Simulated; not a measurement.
The cost of calculations on SiSClF2

SiSClF2 (SMILES F[Si](F)([S])Cl) has 5 atoms, and is taken here as neutral and with spin multiplicity 2. A run at the CCSD(T)/def2-TZVPP level (188 basis functions) finished in 3.7 min, on 4 threads of an Arm Neoverse V1. Every run below took under five minutes.

Neighbour distances: Si–Cl 2.02 Å, Si–S 2.09 Å, Si–F 1.58 Å. Single points, computed with an electronic-structure code. Settings: unrestricted. Hardware for each run: 4 threads of an Arm Neoverse V1.

Method     Basis                       Energy (hartree)  Correlation energy (hartree)  Dipole (D)  Wall time  Notes
BLYP-D4    def2-TZVPP (188 functions)  −1347.87484       –                             –           7.5 s
revPBE-D4  def2-TZVPP (188 functions)  −1347.59974       –                             –           8.0 s
B97M-V     def2-TZVPP (188 functions)  −1347.51386       –                             –           33 s
r²SCAN-D4  def2-TZVPP (188 functions)  −1347.72257       –                             0.72        20 s       also forces
BHLYP-D4   def2-TZVPP (188 functions)  −1347.82317       –                             –           13 s
HSE06-D4   def2-TZVPP (188 functions)  −1347.25468       –                             –           14 s
PBE0-D4    def2-TZVPP (188 functions)  −1347.28400       –                             –           11 s
PBE-QIDH   def2-TZVPP (188 functions)  −1347.00580       –                             –           12 s       17 frozen orbitals
MP2        def2-QZVPP (324 functions)  −1346.24487       −1.02453                      –           47 s       17 frozen orbitals
RPA@PBE    def2-TZVPP (188 functions)  −1346.57589       −1.47088                      –           12 s       17 frozen orbitals
CCSD(T)    def2-TZVPP (188 functions)  −1346.17980       −1.00253                      –           3.7 min    17 frozen orbitals

No ratio to BLYP-D4/def2-TZVPP is drawn for the higher levels, because of different settings or searches for a lower state.

The CCSD(T)/def2-TZVPP run was launched with:
    dft run in.yaml --threads 4 --pin off --events-out ev --progress --plain --max-ram 10444MiB

Times are wall-clock times, each measured once on a shared host, where other jobs can slow it. The program was a development build of December 2026, and later builds may differ in speed. Unless noted, its times include a search for a lower state from other starts. Results belong to these settings; their convergence is not shown here.
